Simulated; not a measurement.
# Timings for GaSi2H3Cl: HF and r²SCAN

GaSi2H3Cl (SMILES [SiH2][SiH][Cl]->[Ga]) has 7 atoms, and is taken here as neutral and with spin multiplicity 2. A run at the r²SCAN-D4/def2-SVP level (101 basis functions) finished in 4.5 s, on 2 threads of an Intel Xeon Platinum 8259CL (Cascade Lake).

Neighbour distances: Ga–Cl 2.33 Å, Si–Cl 2.53 Å, Si–Si 2.32 Å, Si–H 1.49 to 1.52 Å. Single points, computed with an electronic-structure code. Settings: unrestricted. Each run used 2 threads of an Intel Xeon Platinum 8259CL (Cascade Lake).
- r²SCAN-D4 (def2-SVP, 101 functions; no search from other starts): 4.5 s; energy −2965.16522 hartree
- HF (STO-3G, 48 functions): 14 s; energy −2928.47918 hartree

No ratio is drawn from the two times, since the runs differ in settings. ⟨S²⟩ of the unrestricted determinant reaches 1.88, against 0.75 for a pure spin state.

The r²SCAN-D4/def2-SVP run was launched with `dft run input.yaml --threads 2 --pin off --max-ram 4350MiB --events-out events.jsonl --progress --plain --runs-dir runs`.

Each time is the wall time of a single run on a host shared with other jobs, which makes it rough. The times of the program are those of a development build of December 2026. Unless noted, its times include a search for a lower state from other starts. Results belong to these settings; their convergence is not shown here.
